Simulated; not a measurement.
What PBE and r²SCAN cost for BaO8Cl2

The system is a periodic cell of composition BaO8Cl2. A run at the r²SCAN level (22 atoms, 4×4×4 k mesh) took 1.9 min, on 2 threads of an Intel Xeon at 2.5 GHz (Skylake/Cascade Lake).

Cell: 22 atoms, space group Fddd, edges of 9.236, 8.026 and 6.886 Å, angles of 76.1°, 57.5° and 46.4°, 13.84 Å³ per atom. Single points with forces, stress, populations and field gradients, run with an electronic-structure code. Settings: a 4×4×4 k mesh. Each one ran with 2 threads of an Intel Xeon at 2.5 GHz (Skylake/Cascade Lake).

Method   Basis                           Gap (eV)  Pressure (GPa)  Largest force (eV/Å)  Wall time  Notes
PBE+SOC  fully relativistic PAW, 420 eV  5.71      2.5             0.009                 6.8 min    noncollinear spin
r²SCAN   PAW, 500 eV                     6.45      −2.4            0.757                 1.9 min    no spin polarisation

No ratio is drawn from the two times, since the runs differ in settings.

The r²SCAN run was launched with:
    dft run input.yaml --threads 2 --pin off --max-ram 5120MiB --backend cpu --events-out ev --progress --plain --runs-dir out

Each time is the wall time of a single run on a host shared with other jobs, which makes it rough. The program was a development build of December 2026, and later builds may differ in speed. With spin, its times can include a search for a lower state. Gaps are read on the k mesh, which can miss the band edges. The results hold for the settings shown, and need not be converged.
